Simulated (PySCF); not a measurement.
# The cost of calculations on CH7FGeN2

CH7FGeN2 (SMILES C[NH][GeH]([NH2])[F]) has 12 atoms, and is taken here as neutral and with spin multiplicity 1. An NMR calculation at the B3LYP/pcSseg-1 level (144 basis functions) needed 14 s in PySCF, on 1 thread of an Arm Neoverse V1.

Neighbour distances include: Ge–F 1.75 Å, Ge–N 1.80 to 1.81 Å, C–N 1.45 Å, Ge–H 1.54 Å. NMR calculations, run with PySCF 2.14.0 (with in-house routines). Settings: pcSseg-1 (144 functions); density fitting. Hardware for each run: 1 thread of an Arm Neoverse V1.

| Method | Mean C shielding (ppm) | Mean H shielding (ppm) | HOMO–LUMO gap (eV) | Wall time |
| --- | --- | --- | --- | --- |
| BP86 | 149.0 | 29.02 | 5.63 | 20 s |
| PBE | 149.7 | 28.97 | 5.53 | 20 s |
| B3LYP | 149.1 | 29.23 | 7.29 | 14 s |
| PBE0 | 155.0 | 29.14 | 7.91 | 14 s |
| ωB97X-D | 155.0 | 29.29 | 11.65 | 18 s |

On like hardware and at like settings, PBE0 took about 0.69 times as long as PBE. A ratio under one can come from fewer iterations or a quieter host.

Each time is the wall time of a single run on a shared host, where other jobs can slow it. The results hold for the settings shown, and need not be converged.
